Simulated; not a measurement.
# What PBE and r²SCAN cost for Rh3Al

The system is a crystal of composition Rh3Al. A run at the r²SCAN level (4 atoms, 14×14×14 k mesh) finished in 69 s, on 1 thread of an Arm Neoverse V1.

Cell: 4 atoms, space group I4/mmm, edges of 4.643 Å, angles of 130.9°, 130.9° and 72°, 13.99 Å³ per atom. Single points with forces and stress, run with an electronic-structure code. Settings: a 14×14×14 k mesh; no spin polarisation. Each run used 1 thread of an Arm Neoverse V1.

| Method | Basis | Gap (eV) | Pressure (GPa) | Wall time | Notes |
| --- | --- | --- | --- | --- | --- |
| PBE | PAW, 420 eV | none | 0.0 | 80 s | also bands on a path, DOS, Bader charges and populations |
| r²SCAN | PAW, 500 eV | none | −5.3 | 69 s |  |

No cost ratio is given, since the runs differ in settings.

The r²SCAN run was launched with `dft run input.yaml --threads 1 --pin off --max-ram 2560MiB --backend cpu --events-out ev --progress --plain --runs-dir out`.

Times are wall-clock times, each measured once on a shared host, where other jobs can slow it. The times of the program are those of a development build of December 2026. The results hold for the settings shown, and need not be converged.
